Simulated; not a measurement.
# How long does B3LYP take for C20H12?

C20H12 has 32 atoms, and is taken here with a charge of +2 and with spin multiplicity 1. A run at the B3LYP/def2-TZVP level (692 basis functions) needed 31 s, on 8 threads of an Arm Neoverse V2.

Neighbour distances: C–C 1.38 to 1.44 Å, C–H 1.09 Å. Single points, computed with an electronic-structure code. Settings: def2-TZVP (692 functions). Hardware for each run: 8 threads of an Arm Neoverse V2.
- PBE: 16 s; energy −768.05452 hartree
- HF: 31 s; energy −764.06838 hartree
- B3LYP: 31 s; energy −769.03591 hartree
- PBE0: 41 s; energy −768.11229 hartree
- ωB97X-V: 66 s; energy −768.80228 hartree

On like hardware and at like settings, PBE0 took about 2.6 times as long as PBE.

The B3LYP run was launched with `dft run input.yaml --threads 8 --pin off --max-ram 20480MiB --backend cpu --events-out ev --progress --plain --runs-dir out`.

Each time is the wall time of a single run on a shared host, where other jobs can slow it. The program was a development build of December 2026, and later builds may differ in speed. Unless noted, its times include a search for a lower state from other starts. The results hold for the settings shown, and need not be converged.
